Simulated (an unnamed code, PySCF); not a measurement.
# The cost of calculations on C2H10N2Si

C2H10N2Si (SMILES C[Si](C)(N)N) has 15 atoms, and is taken here as neutral and with spin multiplicity 1. A run at the CCSD(T)/def2-TZVPP level (306 basis functions) took 3.0 min in the unnamed code, on 4 threads of an Intel Xeon 6975P-C (Granite Rapids).

Neighbour distances: Si–N 1.72 Å, Si–C 1.87 Å, N–H 1.01 Å, C–H 1.09 Å. Single points, computed with the unnamed code. Each run used 4 threads of an Intel Xeon 6975P-C (Granite Rapids).

| Method | Basis | Energy (hartree) | Correlation energy (hartree) | HOMO–LUMO gap (eV) | Dipole (D) | Wall time | Notes |
| --- | --- | --- | --- | --- | --- | --- | --- |
| BLYP-D4 | def2-TZVPP (306 functions) | −481.33948 | – | 5.43 | – | 1.4 s |  |
| revPBE-D4 | def2-TZVPP (306 functions) | −481.32086 | – | 5.58 | – | 1.4 s |  |
| B97M-V | def2-TZVPP (306 functions) | −481.32698 | – | 6.10 | – | 4.4 s |  |
| r²SCAN-D4 | def2-TZVPP (306 functions) | −481.27987 | – | 6.61 | 0.04 | 2.6 s | also forces |
| BHLYP-D4 | def2-TZVPP (306 functions) | −481.31265 | – | 9.62 | – | 2.2 s |  |
| HSE06-D4 | def2-TZVPP (306 functions) | −481.05429 | – | 6.97 | – | 2.4 s |  |
| PBE0-D4 | def2-TZVPP (306 functions) | −481.07279 | – | 7.74 | – | 2.1 s |  |
| PBE-QIDH | def2-TZVPP (306 functions) | −480.95821 | – | – | – | 4.2 s | 9 frozen orbitals |
| MP2 | def2-QZVPP (598 functions) | −480.57524 | −0.97804 | – | – | 19 s | 9 frozen orbitals |
| RPA@PBE | def2-TZVPP (306 functions) | −481.04722 | −1.52054 | – | – | 4.4 s | 9 frozen orbitals |
| CCSD(T) | def2-TZVPP (306 functions) | −480.58007 | −1.00194 | – | – | 3.0 min | 9 frozen orbitals |

With matching settings and hardware, PBE-QIDH/def2-TZVPP took about 3.0 times as long as BLYP-D4/def2-TZVPP, RPA@PBE/def2-TZVPP about 3.2 times and CCSD(T)/def2-TZVPP about 130 times. No ratio to BLYP-D4/def2-TZVPP is drawn for r²SCAN-D4/def2-TZVPP or MP2/def2-QZVPP, since the runs differ in settings.

Another geometry was used too. Neighbour distances: Si–N 1.73 Å, Si–C 1.88 Å, N–H 1.01 Å, C–H 1.10 Å. NMR calculations, run with PySCF 2.14.0 (with in-house routines). Settings: pcSseg-1 (142 functions); density fitting. Each one ran with 1 thread of an Arm Neoverse V1.

| Method | Mean C shielding (ppm) | Mean H shielding (ppm) | HOMO–LUMO gap (eV) |
| --- | --- | --- | --- |
| PBE | 178.3 | 31.24 | 5.71 |
| PBE0 | 182.4 | 31.27 | 7.98 |

The CCSD(T)/def2-TZVPP run was launched with `dft run in.yaml --threads 4 --pin off --events-out ev --progress --plain --max-ram 10444MiB`.

Each time is the wall time of a single run on a shared host, where other jobs can slow it. The times of the unnamed code are those of a development build of December 2026. Unless noted, its times include a search for a lower state from other starts. The results hold for the settings shown, and need not be converged.
